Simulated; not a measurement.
# What PBE and RPA@PBE cost for Ti2Cl

Ti2Cl has 3 atoms, and is taken here as neutral and with spin multiplicity 4, which need not be its ground state. A run at the RPA@PBE/def2-TZVP level (127 basis functions) took 7.0 s, on 4 threads of an Arm Neoverse V1, building on an earlier run. Every run below took under a minute.

Neighbour distances: Ti–Ti 2.03 Å, Ti–Cl 2.26 Å. Single points, run with an electronic-structure code. Settings: def2-TZVP (127 functions); unrestricted; no search from other starts; started from an earlier run. Hardware for each run: 4 threads of an Arm Neoverse V1.

| Method | Energy (hartree) | Correlation energy (hartree) | Wall time | Notes |
| --- | --- | --- | --- | --- |
| PBE-D4 | −2158.44729 | – | 6.5 s |  |
| r²SCAN-D4 | −2158.96760 | – | 18 s |  |
| HF | −2156.26729 | – | 5.0 s |  |
| r²SCAN0-D4 | −2158.89250 | – | 24 s |  |
| r²SCANh-D4 | −2158.93510 | – | 22 s |  |
| ωB97X-V | −2158.69163 | – | 57 s |  |
| RPA@PBE | −2157.51497 | −1.43834 | 7.0 s | 15 frozen orbitals |

No ratio to PBE-D4 is drawn for the higher levels, because of a start from an earlier run. ⟨S²⟩ of the unrestricted determinant reaches 5.23, against 3.75 for a pure spin state.

The RPA@PBE run was launched with `dft run in.yaml --threads 4 --pin off --events-out ev --progress --plain --max-ram 3916MiB`.

Each time is the wall time of a single run on a host shared with other jobs, which makes it rough. The program was a development build of December 2026, and later builds may differ in speed. Results belong to these settings; their convergence is not shown here.
